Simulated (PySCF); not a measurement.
# What CAM-B3LYP and PBE0 cost for C4H11NSi2

C4H11NSi2 (SMILES C=CC=CN([SiH3])[SiH3]) has 18 atoms, and is taken here as neutral and with spin multiplicity 1. A TDDFT calculation at the PBE0/def2-SVPD level (236 basis functions) finished in 48 s in PySCF, on 1 thread of an Arm Neoverse V1. Every run below took under a minute.

Neighbour distances include: Si–N 1.75 Å, C–N 1.39 Å, C–C 1.33 to 1.44 Å, Si–H 1.46 to 1.47 Å. TDDFT calculation with polarisability and fields on a grid, computed with PySCF 2.14.0 (with in-house routines). Settings: def2-SVPD (236 functions); density fitting. PBE0 (6 singlets and 2 triplets) took 48 s on 1 thread of an Arm Neoverse V1. Result: lowest singlet excitation 4.74 eV, HOMO–LUMO gap 5.23 eV.

Another geometry was used too. Neighbour distances include: Si–N 1.76 Å, C–N 1.40 Å, C–C 1.34 to 1.45 Å, Si–H 1.49 to 1.50 Å. TDDFT calculation with polarisability, computed with PySCF 2.14.0 (with in-house routines). Settings: def2-SVPD (236 functions); density fitting; continuum solvent, benzene. CAM-B3LYP (6 singlets) took 51 s on 1 thread of an Intel Xeon Platinum 8488C (Sapphire Rapids). Result: lowest singlet excitation 4.72 eV, HOMO–LUMO gap 7.44 eV.

Times are wall-clock times, each measured once on a host shared with other jobs, which makes it rough. The results hold for the settings shown, and need not be converged.
